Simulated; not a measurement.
# The cost of calculations on C3H5BF2Se

C3H5BF2Se (SMILES FB(F)C1C[Se]C1) has 12 atoms, and is taken here as neutral and with spin multiplicity 1. A run at the CCSD(T)/def2-SVP level (141 basis functions) took 19 s, on 4 threads of an Intel Xeon Platinum 8375C (Ice Lake). Every run below took under a minute.

Neighbour distances include: C–Se 2.00 Å, B–F 1.33 Å, C–C 1.55 Å, B–C 1.57 Å. Single points, computed with an electronic-structure code. Each one ran with 4 threads of an Intel Xeon Platinum 8375C (Ice Lake).
- MP2 (def2-TZVPP, 304 functions; 15 frozen orbitals): 5.7 s; energy −2741.53138 hartree, correlation energy −1.36338 hartree
- CCSD(T) (def2-SVP, 141 functions; 15 frozen orbitals): 19 s; energy −2740.62701 hartree, correlation energy −1.16435 hartree

No cost ratio is given, since the runs differ in settings.

Another geometry was used too. Neighbour distances include: C–Se 1.98 Å, B–F 1.32 Å, C–C 1.54 Å, B–C 1.58 Å. Single point, run with an electronic-structure code. Settings: def2-SVP (141 functions); no search from other starts. r²SCAN-D4 took 1.2 s on 4 threads of an Intel Xeon Platinum 8375C (Ice Lake). Result: energy −2742.79292 hartree.

The CCSD(T)/def2-SVP run was launched with `dft run input.yaml --threads 4 --pin off --max-ram 7830MiB --events-out events.jsonl --progress --plain --runs-dir runs`.

Each time is the wall time of a single run on a host shared with other jobs, which makes it rough. The program was a development build of December 2026, and later builds may differ in speed. Unless noted, its times include a search for a lower state from other starts. Results belong to these settings; their convergence is not shown here.
